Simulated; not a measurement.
# How long does MP2 take for Si9H15?

Si9H15 has 24 atoms, and is taken here as neutral and with spin multiplicity 2. A run at the MP2/def2-SVP level (237 basis functions) needed 18 s, on 6 threads of an Intel Xeon at 2.5 GHz, building on an earlier run. Every run below took under five minutes.

Neighbour distances: Si–Si 2.33 to 2.39 Å, Si–H 1.50 Å. Single points, run with an electronic-structure code. Settings: unrestricted; no search from other starts; started from an earlier run. Each one ran with 6 threads of an Intel Xeon at 2.5 GHz.

| Method | Basis | Energy (hartree) | Correlation energy (hartree) | Dipole (D) | Wall time | Notes |
| --- | --- | --- | --- | --- | --- | --- |
| BLYP-D4 | def2-TZVP (423 functions) | −2614.51440 | – | – | 24 s |  |
| PBE-D4 | def2-TZVP (423 functions) | −2613.19521 | – | 0.36 | 26 s | also forces |
| r²SCAN-D4 | def2-TZVP (423 functions) | −2614.28965 | – | – | 48 s |  |
| PBE0-D4 | def2-TZVP (423 functions) | −2613.45778 | – | – | 64 s |  |
| MP2 | def2-SVP (237 functions) | −2609.13813 | −0.86604 | – | 18 s | 45 frozen orbitals |

No ratio to PBE-D4/def2-TZVP is drawn for r²SCAN-D4/def2-TZVP, PBE0-D4/def2-TZVP or MP2/def2-SVP, since the runs differ in settings.

The MP2/def2-SVP run was launched with `dft run in.yaml --threads 6 --pin off --events-out ev --progress --plain --max-ram 7833MiB`.

Times are wall-clock times, each measured once on a host shared with other jobs, which makes it rough. The times of the program are those of a development build of December 2026. Results belong to these settings; their convergence is not shown here.
